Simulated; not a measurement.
# Timings for C2H5BO: PBE, CCSD(T) and more

C2H5BO has 9 atoms, and is taken here as neutral and with spin multiplicity 1. A run at the CCSD(T)/def2-TZVPP level (194 basis functions) finished in 66 s, on 2 threads of an Arm Neoverse V1. Every run below took under five minutes.

Neighbour distances include: C–O 1.53 to 1.56 Å, B–C 1.43 to 1.60 Å, O–H 0.97 Å, C–H 1.08 to 1.09 Å. Single points, computed with an electronic-structure code. Settings: def2-TZVPP (194 functions). Hardware for each run: 2 threads of an Arm Neoverse V1.

| Method | Energy (hartree) | Correlation energy (hartree) | HOMO–LUMO gap (eV) | Wall time | Notes |
| --- | --- | --- | --- | --- | --- |
| PBE-D4 | −179.01285 | – | – | 2.1 s |  |
| r²SCAN-D4 | −179.13171 | – | – | 4.1 s |  |
| B3LYP-D4 | −179.25413 | – | – | 2.8 s |  |
| PBE0-D4 | −179.02568 | – | 5.56 | 2.8 s |  |
| ωB97M-V | −179.16088 | – | – | 8.5 s |  |
| CCSD(T) | −178.86342 | −0.73672 | – | 66 s | 4 frozen orbitals |

On like hardware and at like settings, r²SCAN-D4 took about 2.0 times as long as PBE-D4, ωB97M-V about 4.1 times and CCSD(T) about 32 times.

The CCSD(T) run was launched with `dft run in.yaml --threads 2 --pin off --events-out ev --progress --plain --max-ram 4352MiB`.

Times are wall-clock times, each measured once on a shared host, where other jobs can slow it. The times of the program are those of a development build of December 2026. Unless noted, its times include a search for a lower state from other starts. Results belong to these settings; their convergence is not shown here.
